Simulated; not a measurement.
# GaH6O6 at 2 levels of theory: results, times and hardware

GaH6O6 has 13 atoms, and is taken here with a charge of −3 and with spin multiplicity 3, which need not be its ground state. A run at the r²SCAN-D4/def2-TZVPD level (348 basis functions) took 58 s, on 4 threads of an Intel Xeon 6975P-C (Granite Rapids), building on an earlier run.

Neighbour distances: Ga–O 2.10 to 2.11 Å, O–H 0.98 Å. Single points, run with an electronic-structure code. Settings: def2-TZVPD (348 functions); unrestricted; no search from other starts. Each run used 4 threads of an Intel Xeon 6975P-C (Granite Rapids).

| Method | Energy (hartree) | Wall time | Notes |
| --- | --- | --- | --- |
| PBE-D4 | −2379.03085 | 32 s |  |
| r²SCAN-D4 | −2379.53591 | 58 s | started from an earlier run |

No cost ratio is given, since the runs differ in settings. The highest filled level lies above zero in at least one run, where the extra charge is then held only by the finite basis.

The r²SCAN-D4 run was launched with `dft run in.yaml --threads 4 --pin off --events-out ev --progress --plain --max-ram 4787MiB`.

Each time is the wall time of a single run on a host shared with other jobs, which makes it rough. The program was a development build of December 2026, and later builds may differ in speed. The results hold for the settings shown, and need not be converged.
